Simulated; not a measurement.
# The cost of calculations on C4H4BNO2

C4H4BNO2 (SMILES Bc1nc(C=O)co1) has 12 atoms, and is taken here as neutral and with spin multiplicity 1. A run at the CCSD(T)/def2-SVP level (132 basis functions) took 56 s, on 2 threads of an Intel Xeon at 2.5 GHz (Skylake/Cascade Lake). Every run below took under a minute.

Neighbour distances include: C–O 1.21 to 1.40 Å, C–N 1.31 to 1.37 Å, C–C 1.38 to 1.47 Å, B–C 1.53 Å. Single points, computed with an electronic-structure code. Each one ran with 2 threads of an Intel Xeon at 2.5 GHz (Skylake/Cascade Lake).

| Method | Basis | Energy (hartree) | Correlation energy (hartree) | Wall time | Notes |
| --- | --- | --- | --- | --- | --- |
| MP2 | def2-TZVPP (304 functions) | −384.13060 | −1.36771 | 26 s | 8 frozen orbitals |
| CCSD(T) | def2-SVP (132 functions) | −383.50929 | −1.18943 | 56 s | 8 frozen orbitals |

No ratio is drawn from the two times, since the runs differ in settings.

Another geometry was used too. Neighbour distances include: C–O 1.20 to 1.37 Å, C–N 1.31 to 1.36 Å, C–C 1.38 to 1.46 Å, B–C 1.54 Å. Single point, computed with an electronic-structure code. Settings: def2-SVP (132 functions); no search from other starts. r²SCAN-D4 took 5.1 s on 2 threads of an Intel Xeon at 2.5 GHz (Skylake/Cascade Lake). Result: energy −384.33799 hartree, HOMO–LUMO gap 3.03 eV.

The CCSD(T)/def2-SVP run was launched with `dft run input.yaml --threads 2 --pin off --max-ram 5220MiB --events-out events.jsonl --progress --plain --runs-dir runs`.

Times are wall-clock times, each measured once on a host shared with other jobs, which makes it rough. The times of the program are those of a development build of December 2026. Unless noted, its times include a search for a lower state from other starts. Results belong to these settings; their convergence is not shown here.
